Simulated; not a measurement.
# How long does HSE06 take for Zn2Ge32Si30?

The system is a supercell of composition Zn2Ge32Si30. A run at the HSE06 level (64 atoms, 1×1×1 shifted k mesh) needed 40 s, on one NVIDIA GB300 GPU and 8 threads of an Arm Neoverse V2. Every run below took under a minute.

Cell: 64 atoms, edges of 11.079 Å, angles of 90°, 21.25 Å³ per atom. Single point with forces, populations and analysis of states, computed with an electronic-structure code. Settings: plane waves to 420 eV with PAW; a 1×1×1 shifted k mesh; no spin polarisation; symmetry off. HSE06 took 40 s on one NVIDIA GB300 GPU and 8 threads of an Arm Neoverse V2. Result: largest force 0.254 eV/Å.

At one k point in this cell, the results of HSE06 may be off.

Starting cell: 64 atoms, edges of 11.079 Å, angles of 90°, 21.25 Å³ per atom. Its atoms' positions may differ from those above. Relaxation of the atoms, computed with an electronic-structure code. Further output: populations. Settings: plane waves to 420 eV with PAW; a 1×1×1 shifted k mesh; no spin polarisation; symmetry off. PBEsol took 6.0 s on one NVIDIA GB300 GPU and 8 threads of an Arm Neoverse V2. Result: gap 0.62 eV.

The HSE06 run was launched with `dft run in.yaml --threads 8 --pin off --max-ram 118750MiB --runs-dir r --events-out ev --progress --plain --backend cuda --devices 0,`.

Times are wall-clock times, each measured once on a shared host, where other jobs can slow it. Other jobs may have used the GPU too. The program was a development build of December 2026, and later builds may differ in speed. Gaps lie between the cell's highest filled and lowest empty level on the k mesh. Results belong to these settings; their convergence is not shown here.
